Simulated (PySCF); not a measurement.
CH3BiI2 at 4 levels of theory: results, times and hardware

CH3BiI2 has 7 atoms, and is taken here as neutral and with spin multiplicity 1. A run at the B3LYP level (107 basis functions) needed 6.2 s in PySCF, on 2 threads of an Arm Neoverse V2, building on an earlier run. Every run below took under ten seconds.

Neighbour distances: Bi–I 2.86 Å, C–Bi 2.30 Å, C–H 1.11 Å. Single points with forces, computed with PySCF 2.14.0. Settings: Bi def2-SVP with ECP60, C def2-SVP, H def2-SVP, I def2-SVP with ECP28 (107 functions); density fitting; started from an earlier run. Each one ran with 2 threads of an Arm Neoverse V2.

Method  Energy (hartree)  HOMO–LUMO gap (eV)  Dipole (D)  Wall time
revPBE  −850.15053        2.80                3.34        6.1 s
TPSS    −849.73077        2.89                3.44        8.4 s
HF      −846.52583        9.44                4.22        3.7 s
B3LYP   −850.26621        4.02                3.47        6.2 s

No ratio to revPBE is drawn for TPSS or B3LYP, because of a start from an earlier run.

The B3LYP run was launched with:
    OMP_NUM_THREADS=2 python run.py

Each time is the wall time of a single run on a shared host, where other jobs can slow it. Results belong to these settings; their convergence is not shown here.
